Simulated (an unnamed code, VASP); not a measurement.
# The cost of calculations on Pb33Te31

The system is a supercell of composition Pb33Te31. A run at the HSE06 level (64 atoms, 1×1×1 shifted k mesh) needed 65 s in the unnamed code, on one NVIDIA GB200 GPU and 8 threads of an Arm Neoverse V2.

Cell: 64 atoms, edges of 12.880 Å, angles of 90°, 33.39 Å³ per atom. Single point with forces, populations and analysis of states, computed with the unnamed code. Settings: plane waves to 420 eV with PAW; a 1×1×1 shifted k mesh; no spin polarisation; symmetry off. HSE06 took 65 s on one NVIDIA GB200 GPU and 8 threads of an Arm Neoverse V2. Result: largest force 0.094 eV/Å.

At one k point in this cell, the results of HSE06 may be off.

Cell: 64 atoms, edges of 12.880 Å, angles of 90°, 33.39 Å³ per atom. Its atoms' positions may differ from those above. Single point with forces, stress and populations, computed with VASP 6.6.1. Settings: plane waves to 400 eV with PAW (Pb_d, Te); a 1×1×1 shifted k mesh; spin-polarised; symmetry off; PBEsol. Result: pressure −0.1 GPa, largest force 0.022 eV/Å.

The HSE06 run was launched with `dft run in.yaml --threads 8 --pin off --max-ram 118750MiB --runs-dir r --events-out ev --progress --plain --backend cuda --devices 0, --max-vram 170GiB`.

Each time is the wall time of a single run on a host shared with other jobs, which makes it rough. Other jobs may have used the GPU too. The unnamed code was a development build of December 2026, and later builds may differ in speed. The results hold for the settings shown, and need not be converged.
